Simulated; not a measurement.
How long does B3LYP take for NbAl?

The system is a crystal of composition NbAl. A relaxation of cell and atoms at the B3LYP level (2 atoms, 4×4×4 k mesh) finished in 28 s, on one NVIDIA H100 GPU and 2 threads of an AMD EPYC 7R13 (Zen 3).

Starting cell: 2 atoms, space group Pm-3m, edges of 3.230 Å, angles of 90°, 16.86 Å³ per atom. Relaxations of cell and atoms, run with an electronic-structure code. Settings: plane waves to 420 eV with PAW; no spin polarisation.

Method   k mesh    Relaxed volume (Å³/atom)  Gap (eV)  Wall time  Hardware                                            Notes
PBE      18×18×18  16.87                     none      39 s       1 thread, Arm Neoverse N1
HF       4×4×4     17.47                     none      56 s       1 × NVIDIA H100 + 2 threads, AMD EPYC 7R13 (Zen 3)
B3LYP    4×4×4     17.30                     none      28 s       1 × NVIDIA H100 + 2 threads, AMD EPYC 7R13 (Zen 3)
HSE06    4×4×4     16.77                     none      24 s       1 × NVIDIA H100 + 2 threads, AMD EPYC 7R13 (Zen 3)  also fields on a grid
PBEsol0  4×4×4     16.46                     none      80 s       1 × NVIDIA H100 + 2 threads, AMD EPYC 7R13 (Zen 3)

No ratio to PBE is drawn for B3LYP, HSE06 or PBEsol0, since the runs differ in hardware and settings.

Times are wall-clock times, each measured once on a host shared with other jobs, which makes it rough. Other jobs may have used the GPU too. The times of the program are those of a development build of December 2026. The 4×4×4 mesh is coarse, and a denser one would cost more. The results hold for the settings shown, and need not be converged.
